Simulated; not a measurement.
# C4H2B: results and run times by method

C4H2B (SMILES BC#CC#[C-]) has 7 atoms, and is taken here with a charge of −1 and with spin multiplicity 1. A run at the CCSD(T)/def2-SVPD level (116 basis functions) needed 11 s, on 2 threads of an Arm Neoverse V1.

Neighbour distances: C–C 1.25 to 1.35 Å, B–C 1.47 Å, B–H 1.22 Å. Single points, computed with an electronic-structure code. Each one ran with 2 threads of an Arm Neoverse V1.
- PBE0 (def2-TZVPD, 203 functions; also forces): 4.5 s; energy −178.19231 hartree, HOMO–LUMO gap 3.64 eV
- MP2 (def2-TZVPPD, 219 functions; 5 frozen orbitals): 6.6 s; energy −177.95185 hartree, correlation energy −0.70233 hartree
- CCSD(T) (def2-SVPD, 116 functions; 5 frozen orbitals): 11 s; energy −177.71701 hartree, correlation energy −0.66466 hartree

No ratio to PBE0/def2-TZVPD is drawn for MP2/def2-TZVPPD or CCSD(T)/def2-SVPD, since the runs differ in settings.

Another geometry was used too. Neighbour distances: C–C 1.24 to 1.34 Å, B–C 1.46 Å, B–H 1.20 Å. Single point, run with an electronic-structure code. Settings: def2-SVPD (116 functions); no search from other starts. r²SCAN-D4 took 1.7 s on 2 threads of an Arm Neoverse V1. Result: energy −178.12087 hartree.

The CCSD(T)/def2-SVPD run was launched with `dft run input.yaml --threads 2 --pin off --max-ram 4350MiB --events-out events.jsonl --progress --plain --runs-dir runs`.

Times are wall-clock times, each measured once on a shared host, where other jobs can slow it. The program was a development build of December 2026, and later builds may differ in speed. Unless noted, its times include a search for a lower state from other starts. Results belong to these settings; their convergence is not shown here.
